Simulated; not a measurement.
# How long does r²SCAN take for CH5BCaGe?

CH5BCaGe has 9 atoms, and is taken here as neutral and with spin multiplicity 1. A run at the r²SCAN-D4/def2-SVP level (109 basis functions) needed 3.3 s, on 2 threads of an Intel Xeon at 2.7 GHz.

Neighbour distances include: Ca–Ge 2.59 Å, B–Ge 2.04 Å, Ca–B 2.45 Å, B–C 1.60 Å. Single points, run with an electronic-structure code. Each run used 2 threads of an Intel Xeon at 2.7 GHz.
- r²SCAN-D4 (def2-SVP, 109 functions; no search from other starts): 3.3 s; energy −2820.01842 hartree
- HF (STO-3G, 46 functions): 0.63 s; energy −2786.29199 hartree

No ratio is drawn from the two times, since the runs differ in settings.

The r²SCAN-D4/def2-SVP run was launched with `dft run input.yaml --threads 2 --pin off --max-ram 4350MiB --events-out events.jsonl --progress --plain --runs-dir runs`.

Times are wall-clock times, each measured once on a host shared with other jobs, which makes it rough. The times of the program are those of a development build of December 2026. Unless noted, its times include a search for a lower state from other starts. Results belong to these settings; their convergence is not shown here.
